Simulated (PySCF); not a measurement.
# C4H7FO: results and run times by method

C4H7FO (SMILES COC=C(C)F) has 13 atoms, and is taken here as neutral and with spin multiplicity 1. An NMR calculation at the PBE0/aug-pcSseg-1 level (219 basis functions) took 13 s in PySCF, on 1 thread of an AMD EPYC 9R45 (Zen 5). Every run below took under a minute.

Neighbour distances: C–F 1.36 Å, C–O 1.36 to 1.41 Å, C–C 1.33 to 1.49 Å, C–H 1.08 to 1.10 Å. NMR calculations, run with PySCF 2.14.0 (with in-house routines). Settings: density fitting. Each run used 1 thread of an AMD EPYC 9R45 (Zen 5).
- B97-D (pcSseg-1, 137 functions; also field gradients and a triplet excitation): 11 s; mean C shielding 90.1 ppm, mean H shielding 28.42 ppm, HOMO–LUMO gap 4.93 eV
- PBE0 (aug-pcSseg-1, 219 functions): 13 s; mean C shielding 92.5 ppm, mean H shielding 28.24 ppm, HOMO–LUMO gap 6.12 eV

No ratio is drawn from the two times, since the runs differ in settings.

Times are wall-clock times, each measured once on a shared host, where other jobs can slow it. Results belong to these settings; their convergence is not shown here.
